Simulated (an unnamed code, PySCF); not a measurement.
# The cost of calculations on C5H10N2

C5H10N2 (SMILES NCC1=CCNC1) has 17 atoms, and is taken here as neutral and with spin multiplicity 1.

Neighbour distances: C–N 1.45 to 1.47 Å, C–C 1.33 to 1.51 Å, N–H 1.01 Å, C–H 1.08 to 1.10 Å. Single points, computed with the unnamed code. Hardware for each run: 4 threads of an Arm Neoverse V2.

| Method | Basis | Energy (hartree) | Wall time | Notes |
| --- | --- | --- | --- | --- |
| r²SCAN-D4 | def2-SVP (148 functions) | −305.60597 | 1.6 s | no search from other starts |
| HF | STO-3G (45 functions) | −300.29270 | 0.16 s |  |

No ratio is drawn from the two times, since the runs differ in settings.

Neighbour distances: C–N 1.45 to 1.47 Å, C–C 1.33 to 1.51 Å, N–H 1.01 Å, C–H 1.08 to 1.10 Å. TDDFT calculation with polarisability, run with PySCF 2.14.0 (with in-house routines). Settings: def2-SVPD (220 functions); density fitting; PBE0 (6 singlets and 2 triplets). Result: lowest singlet excitation 5.65 eV, HOMO–LUMO gap 6.98 eV.

The r²SCAN-D4/def2-SVP run was launched with `dft run input.yaml --threads 4 --pin off --max-ram 7830MiB --events-out events.jsonl --progress --plain --runs-dir runs`.

Each time is the wall time of a single run on a host shared with other jobs, which makes it rough. The times of the unnamed code are those of a development build of December 2026. Unless noted, its times include a search for a lower state from other starts. The results hold for the settings shown, and need not be converged.
